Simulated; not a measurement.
The cost of calculations on CH4AlBO

CH4AlBO has 8 atoms, and is taken here as neutral and with spin multiplicity 1. A run at the CCSD(T)/def2-TZVPP level (191 basis functions) took 31 s, on 2 threads of an Arm Neoverse V2. Every run below took under a minute.

Neighbour distances include: Al–O 1.70 Å, Al–B 2.08 Å, B–C 1.39 Å, Al–H 1.58 Å. Single points, run with an electronic-structure code. Settings: def2-TZVPP (191 functions). Each one ran with 2 threads of an Arm Neoverse V2.

Method     Energy (hartree)  Correlation energy (hartree)  HOMO–LUMO gap (eV)  Wall time  Notes
PBE-D4     −382.75100        –                             –                   1.5 s
r²SCAN-D4  −382.95787        –                             –                   2.6 s
B3LYP-D4   −383.10749        –                             –                   2.1 s
PBE0-D4    −382.78301        –                             4.87                2.0 s
ωB97M-V    −382.99146        –                             –                   6.5 s
CCSD(T)    −382.34292        −0.62296                      –                   31 s       8 frozen orbitals

At the same numerical settings on the same kind of machine, r²SCAN-D4 took about 1.7 times as long as PBE-D4, ωB97M-V about 4.3 times and CCSD(T) about 21 times.

The CCSD(T) run was launched with:
    dft run in.yaml --threads 2 --pin off --events-out ev --progress --plain --max-ram 4352MiB

Each time is the wall time of a single run on a shared host, where other jobs can slow it. The times of the program are those of a development build of December 2026. Unless noted, its times include a search for a lower state from other starts. The results hold for the settings shown, and need not be converged.
